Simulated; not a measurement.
# Si3H5Cl at 11 levels of theory: results, times and hardware

Si3H5Cl (SMILES Cl[SiH]1[SiH2][SiH2]1) has 9 atoms, and is taken here as neutral and with spin multiplicity 1. A run at the CCSD(T)/def2-TZVPP level (238 basis functions) finished in 89 s, on 2 threads of an Arm Neoverse V2. Every run below took under five minutes.

Neighbour distances: Si–Cl 2.06 Å, Si–Si 2.32 to 2.35 Å, Si–H 1.48 Å. Single points, run with an electronic-structure code. Each run used 2 threads of an Arm Neoverse V2.

| Method | Basis | Energy (hartree) | Correlation energy (hartree) | HOMO–LUMO gap (eV) | Dipole (D) | Wall time | Notes |
| --- | --- | --- | --- | --- | --- | --- | --- |
| LDA | def2-TZVPP (238 functions) | −1326.73502 | – | 3.37 | – | 1.8 s |  |
| BLYP-D4 | def2-TZVPP (238 functions) | −1331.72692 | – | 3.53 | – | 2.9 s |  |
| B97M-V | def2-TZVPP (238 functions) | −1331.39684 | – | 3.80 | – | 14 s |  |
| r²SCAN-D4 | def2-TZVPP (238 functions) | −1331.62444 | – | 3.80 | 1.23 | 7.0 s | also forces |
| HSE06-D4 | def2-TZVPP (238 functions) | −1331.19519 | – | 4.50 | – | 5.5 s |  |
| PBE0-D4 | def2-TZVPP (238 functions) | −1331.22345 | – | 5.27 | – | 4.7 s |  |
| r²SCAN0-D4 | def2-TZVPP (238 functions) | −1331.60976 | – | 5.47 | – | 8.0 s |  |
| PBE-QIDH | def2-TZVPP (238 functions) | −1330.86986 | – | – | – | 7.5 s | 20 frozen orbitals |
| MP2 | def2-QZVPP (430 functions) | −1329.88513 | −0.59631 | – | – | 23 s | 20 frozen orbitals |
| RPA@PBE | def2-TZVPP (238 functions) | −1330.20273 | −1.01510 | – | – | 6.0 s | 20 frozen orbitals |
| CCSD(T) | def2-TZVPP (238 functions) | −1329.89244 | −0.64246 | – | – | 89 s | 20 frozen orbitals |

At the same numerical settings on the same kind of machine, PBE-QIDH/def2-TZVPP took about 4.2 times as long as LDA/def2-TZVPP, RPA@PBE/def2-TZVPP about 3.3 times and CCSD(T)/def2-TZVPP about 49 times. No ratio to LDA/def2-TZVPP is drawn for r²SCAN-D4/def2-TZVPP or MP2/def2-QZVPP, since the runs differ in settings.

The CCSD(T)/def2-TZVPP run was launched with `dft run in.yaml --threads 2 --pin off --events-out ev --progress --plain --max-ram 4352MiB`.

Each time is the wall time of a single run on a shared host, where other jobs can slow it. The program was a development build of December 2026, and later builds may differ in speed. Unless noted, its times include a search for a lower state from other starts. The results hold for the settings shown, and need not be converged.
